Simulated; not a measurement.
# How long does r²SCAN take for Ni6In2C?

The system is a crystal of composition Ni6In2C. A run at the r²SCAN level (9 atoms, 6×6×4 k mesh) finished in 30 s, on 4 threads of an Intel Xeon 6975P-C (Granite Rapids). Every run below took under ten minutes.

Cell: 9 atoms, space group P4/mmm, edges of 3.837, 3.837 and 7.506 Å, angles of 90°, 12.28 Å³ per atom. Single points with forces, run with an electronic-structure code.

| Method | Basis | k mesh | Gap (eV) | Pressure (GPa) | Largest force (eV/Å) | Net moment (μB) | Wall time | Hardware | Notes |
| --- | --- | --- | --- | --- | --- | --- | --- | --- | --- |
| PBE | PAW, 420 eV | 10×10×6 | none | – | 0.063 | – | 76 s | 2 threads, Arm Neoverse N1 | no spin polarisation; started from an earlier run; also DOS and fields on a grid |
| r²SCAN | PAW, 500 eV | 6×6×4 | none | −4.9 | 0.169 | 0.90 | 30 s | 4 threads, Intel Xeon 6975P-C (Granite Rapids) | spin-polarised; also stress and populations |

No cost ratio is given, since the runs differ in hardware and settings.

The starting cell is the same as above. Relaxation of cell and atoms, computed with an electronic-structure code. Further output: populations. Settings: plane waves to 500 eV with PAW; a 10×10×6 k mesh; spin-polarised. r²SCAN took 5.8 min on 4 threads of an Intel Xeon 6975P-C (Granite Rapids). Result: relaxed volume 11.94 Å³/atom, no gap, net moment 1.11 μB.

The r²SCAN (single point) run was launched with `dft run input.yaml --threads 4 --pin off --max-ram 9216MiB --backend cpu --events-out ev --progress --plain --runs-dir out`.

Times are wall-clock times, each measured once on a host shared with other jobs, which makes it rough. The times of the program are those of a development build of December 2026. With spin, its times can include a search for a lower state. Some runs may not have reached the lowest state. The results hold for the settings shown, and need not be converged.
